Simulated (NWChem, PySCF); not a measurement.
# CH3GeO at 3 levels of theory: results, times and hardware

CH3GeO (SMILES O=[CH][GeH2]) has 6 atoms, and is taken here as neutral and with spin multiplicity 2. A run at the CCSD(T)/LANL2DZ level (32 basis functions) finished in PySCF, on 1 thread of an Arm Neoverse V1.

Neighbour distances: Ge–C 2.04 Å, C–O 1.18 Å, Ge–H 1.57 Å, C–H 1.11 Å. Single points with forces, run with NWChem 7.3.0. Settings: unrestricted. Each run used 1 thread of an AMD EPYC 7R43 (Zen 3).

| Method | Basis | Energy (hartree) | Dipole (D) | Wall time | Notes |
| --- | --- | --- | --- | --- | --- |
| HF | 3-21G (46 functions) | −2179.08376 | – | 14 s |  |
| B3LYP | 6-31G* (71 functions) | −2191.81813 | 1.13 | 44 s | Cartesian functions |

No ratio is drawn from the two times, since the runs differ in settings.

The geometry is the same as above. Single point, run with PySCF 2.14.0. Settings: LANL2DZ (32 functions); restricted open-shell; core potential; CCSD(T) (2 frozen orbitals) on 1 thread of an Arm Neoverse V1. Result: energy −118.26302 hartree, correlation energy −0.28058 hartree.

The CCSD(T)/LANL2DZ run was launched with `OMP_NUM_THREADS=1 python input.py`.

Times are wall-clock times, each measured once on a shared host, where other jobs can slow it. The results hold for the settings shown, and need not be converged.
